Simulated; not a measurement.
# How long does r²SCAN take for C5H9BFN?

C5H9BFN (SMILES F[BH2-][N+]#CCC1CC1) has 17 atoms, and is taken here as neutral and with spin multiplicity 1. A run at the r²SCAN-D4/def2-SVP level (157 basis functions) took 0.82 s, on 4 threads of an AMD EPYC 9R45 (Zen 5). Every run below took under ten seconds.

Neighbour distances include: B–F 1.40 Å, C–N 1.15 Å, C–C 1.43 to 1.52 Å, B–N 1.53 Å. Single points, run with an electronic-structure code. Each one ran with 4 threads of an AMD EPYC 9R45 (Zen 5).

| Method | Basis | Energy (hartree) | Wall time | Notes |
| --- | --- | --- | --- | --- |
| r²SCAN-D4 | def2-SVP (157 functions) | −374.89263 | 0.82 s | no search from other starts |
| HF | STO-3G (49 functions) | −368.38920 | 0.14 s |  |

No ratio is drawn from the two times, since the runs differ in settings.

The r²SCAN-D4/def2-SVP run was launched with `dft run input.yaml --threads 4 --pin off --max-ram 7830MiB --events-out events.jsonl --progress --plain --runs-dir runs`.

Times are wall-clock times, each measured once on a shared host, where other jobs can slow it. The program was a development build of December 2026, and later builds may differ in speed. Unless noted, its times include a search for a lower state from other starts. The results hold for the settings shown, and need not be converged.
